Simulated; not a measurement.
# CH7LiN2Si at 2 levels of theory: results, times and hardware

CH7LiN2Si (SMILES [Li][NH][SiH2]NC) has 12 atoms, and is taken here as neutral and with spin multiplicity 1. A run at the r²SCAN-D4/def2-SVP level (104 basis functions) took 2.2 s, on 2 threads of an Arm Neoverse V1. Every run below took under ten seconds.

Neighbour distances include: Si–N 1.70 to 1.74 Å, C–N 1.43 Å, Li–N 1.75 Å, Si–H 1.47 to 1.49 Å. Single points, computed with an electronic-structure code. Each one ran with 2 threads of an Arm Neoverse V1.
- r²SCAN-D4 (def2-SVP, 104 functions; no search from other starts): 2.2 s; energy −448.55005 hartree
- HF (STO-3G, 36 functions): 0.16 s; energy −441.92097 hartree

No ratio is drawn from the two times, since the runs differ in settings.

The r²SCAN-D4/def2-SVP run was launched with `dft run input.yaml --threads 2 --pin off --max-ram 4350MiB --events-out events.jsonl --progress --plain --runs-dir runs`.

Times are wall-clock times, each measured once on a host shared with other jobs, which makes it rough. The program was a development build of December 2026, and later builds may differ in speed. Unless noted, its times include a search for a lower state from other starts. The results hold for the settings shown, and need not be converged.
